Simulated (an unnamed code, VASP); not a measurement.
# SiSe2 at 6 levels of theory: results, times and hardware

The system is a slab of composition SiSe2. A run at the HSE06 level (3 atoms, 6×6×1 k mesh) finished in 82 s in the unnamed code, on one NVIDIA H100 GPU and 2 threads of an AMD EPYC 7R13 (Zen 3).

Cell: 3 atoms, edges of 3.492, 3.492 and 29.360 Å, angles of 90°, 90° and 120°. Single points with forces and stress, run with the unnamed code. Settings: no spin polarisation.

| Method | Basis | k mesh | Gap (eV) | Largest force (eV/Å) | Wall time | Hardware | Notes |
| --- | --- | --- | --- | --- | --- | --- | --- |
| PBE | PAW, 420 eV | 12×12×1 | 0.52 | 0.263 | 4.4 s | 2 threads, AMD EPYC 7R13 (Zen 3) | also bands on a path |
| r²SCAN | PAW, 500 eV | 6×6×1 | 0.84 | 0.025 | 4.4 s | 4 threads, Arm Neoverse V1 |  |
| HSE06 | PAW, 420 eV | 6×6×1 | 1.18 | 0.211 | 82 s | 1 × NVIDIA H100 + 2 threads, AMD EPYC 7R13 (Zen 3) | also bands on a path |
| PBE0 | PAW, 420 eV | 6×6×1 | 1.85 | 0.229 | 82 s | 1 × NVIDIA H100 + 2 threads, AMD EPYC 7R13 (Zen 3) | also bands on a path |

No ratio to PBE is drawn for r²SCAN, HSE06 or PBE0, since the runs differ in hardware and settings.

Another structure of this composition, at the start: 3 atoms, edges of 3.508, 3.508 and 29.360 Å, angles of 90°, 90° and 120°. Relaxations of the atoms and part of the cell, run with the unnamed code. Settings: a 12×12×1 k mesh; no spin polarisation. Each one ran with one NVIDIA H100 GPU and 2 threads of an AMD EPYC 7R13 (Zen 3).

| Method | Basis | Gap (eV) | Wall time | Notes |
| --- | --- | --- | --- | --- |
| LDA | PAW, 420 eV | 0.38 | 42 s | also fields on a grid |
| r²SCAN | PAW, 500 eV | 0.84 | 44 s |  |

No ratio is drawn from the two times, since the runs differ in settings.

Cell: 3 atoms, edges of 3.492, 3.492 and 29.360 Å, angles of 90°, 90° and 120°. Single points with forces and stress, run with VASP 6.6.1. Settings: no spin polarisation.

| Method | Basis | k mesh | Gap (eV) | Largest force (eV/Å) | Hardware | Notes |
| --- | --- | --- | --- | --- | --- | --- |
| PBE | PAW (Se, Si), 400 eV | 12×12×1 | 0.52 | 0.283 | 1 MPI rank, Intel Xeon |  |
| r²SCAN | PAW (Se, Si), 440 eV | 6×6×1 | 0.84 | 0.017 | 1 MPI rank, Intel Xeon | also fields on a grid |
| r²SCAN0 | PAW (Se, Si), 440 eV | 6×6×1 | 2.07 | 0.375 | 1 MPI rank, AMD EPYC (Zen 5) | also fields on a grid |

The starting cell is the same as just above. Relaxation of the atoms and part of the cell, computed with the unnamed code. Further output: fields on a grid. Settings: plane waves to 420 eV with PAW; a 6×6×1 k mesh; no spin polarisation. HSE06 took 2.3 min on one NVIDIA H100 GPU and 2 threads of an AMD EPYC 7R13 (Zen 3). Result: gap 1.20 eV.

Each step of the r²SCAN0 run was launched with `mpirun -np 1 vasp_std > vasp.out`.

Each time is the wall time of a single run on a shared host, where other jobs can slow it. Other jobs may have used the GPU too. The times of the unnamed code are those of a development build of December 2026. Gaps lie between the cell's highest filled and lowest empty level on the k mesh. Results belong to these settings; their convergence is not shown here.
